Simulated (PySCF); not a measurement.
# What PBE and B3LYP cost for C15H14N2

C15H14N2 (SMILES c1ccc(C(c2ccc[nH]2)c2ccc[nH]2)cc1) has 31 atoms, and is taken here as neutral and with spin multiplicity 1. An NMR calculation at the B3LYP/pcSseg-1 level (359 basis functions) needed 6.0 min in PySCF, on 1 thread of an Intel Xeon Platinum 8375C (Ice Lake). Every run below took under ten minutes.

Neighbour distances: C–N 1.36 Å, C–C 1.37 to 1.52 Å, N–H 1.01 Å, C–H 1.07 to 1.10 Å. NMR calculations, computed with PySCF 2.14.0 (with in-house routines). Settings: pcSseg-1 (359 functions); density fitting. Hardware for each run: 1 thread of an Intel Xeon Platinum 8375C (Ice Lake).
- PBE: 4.1 min; mean C shielding 62.5 ppm, mean H shielding 24.87 ppm, HOMO–LUMO gap 3.56 eV
- B3LYP: 6.0 min; mean C shielding 59.1 ppm, mean H shielding 25.08 ppm, HOMO–LUMO gap 5.05 eV
- PBE0 (also fields on a grid): 3.4 min; mean C shielding 64.8 ppm, mean H shielding 24.85 ppm, HOMO–LUMO gap 5.44 eV

No ratio to PBE is drawn for B3LYP or PBE0, because of different settings or possibly different loads on the hosts. A busy host probably lengthened the run of B3LYP.

Times are wall-clock times, each measured once on a shared host, where other jobs can slow it. Results belong to these settings; their convergence is not shown here.
